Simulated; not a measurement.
CHGeN at 10 levels of theory: results, times and hardware

CHGeN has 4 atoms, and is taken here as neutral and with spin multiplicity 1. A run at the SC-NEVPT2(8,8)/cc-pVDZ level (60 basis functions) finished in 19 s, on 1 thread of an Arm Neoverse V2. Every run below took under five minutes.

Neighbour distances: Ge–N 1.71 Å, Ge–C 1.76 Å, C–H 1.08 Å. Single points, computed with an electronic-structure code. Settings: cc-pVDZ (60 functions). Each run used 1 thread of an Arm Neoverse V2.

Method          Energy (hartree)  Correlation energy (hartree)  Dipole (D)  Wall time  Notes
PBE             −2169.77120       –                             –           22 s       unrestricted
revPBE          −2170.01877       –                             –           21 s       unrestricted
r²SCAN          −2170.13065       –                             2.88        86 s       unrestricted; also forces
HF              −2168.01031       –                             –           13 s       unrestricted
B3LYP           −2170.22990       –                             –           25 s       unrestricted
PBE0            −2169.80801       –                             2.86        23 s       unrestricted; also forces
ωB97M-V         −2170.02147       –                             2.87        79 s       unrestricted; also forces
B2PLYP          −2169.67232       –                             –           32 s       16 frozen orbitals; unrestricted
RPA@PBE         −2168.53460       −0.62054                      –           29 s       16 frozen orbitals; unrestricted
SC-NEVPT2(8,8)  −2168.33386       –                             –           19 s       frozen core

No ratio to PBE is drawn for the higher levels, because of different settings or searches for a lower state. ⟨S²⟩ of the unrestricted determinant reaches 1.97, against 0.00 for a pure spin state.

The SC-NEVPT2(8,8) run was launched with:
    dft run in.yaml --threads 1 --pin off --events-out ev --progress --plain --max-ram 2393MiB

Times are wall-clock times, each measured once on a shared host, where other jobs can slow it. The program was a development build of December 2026, and later builds may differ in speed. Unless noted, its times include a search for a lower state from other starts. The results hold for the settings shown, and need not be converged.
